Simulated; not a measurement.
The cost of calculations on CH4AlO

CH4AlO has 7 atoms, and is taken here as neutral and with spin multiplicity 2. A run at the CCSD(T)/def2-TZVPP level (160 basis functions) needed 63 s, on 2 threads of an Arm Neoverse V2. Every run below took under five minutes.

Neighbour distances include: Al–C 1.92 Å, C–O 1.35 Å, Al–H 1.58 to 1.59 Å, O–H 0.96 Å. Single points, computed with an electronic-structure code. Settings: def2-TZVPP (160 functions); unrestricted. Each one ran with 2 threads of an Arm Neoverse V2.

Method     Energy (hartree)  Correlation energy (hartree)  Wall time  Notes
PBE-D4     −357.87547        –                             2.3 s
r²SCAN-D4  −358.05776        –                             5.5 s
B3LYP-D4   −358.18216        –                             2.7 s
PBE0-D4    −357.90247        –                             2.7 s
ωB97M-V    −358.07876        –                             9.5 s
CCSD(T)    −357.48844        −0.51490                      63 s       7 frozen orbitals

No ratio to PBE-D4 is drawn for the higher levels, because of different settings or searches for a lower state.

The CCSD(T) run was launched with:
    dft run in.yaml --threads 2 --pin off --events-out ev --progress --plain --max-ram 4352MiB

Times are wall-clock times, each measured once on a shared host, where other jobs can slow it. The times of the program are those of a development build of December 2026. Unless noted, its times include a search for a lower state from other starts. The results hold for the settings shown, and need not be converged.
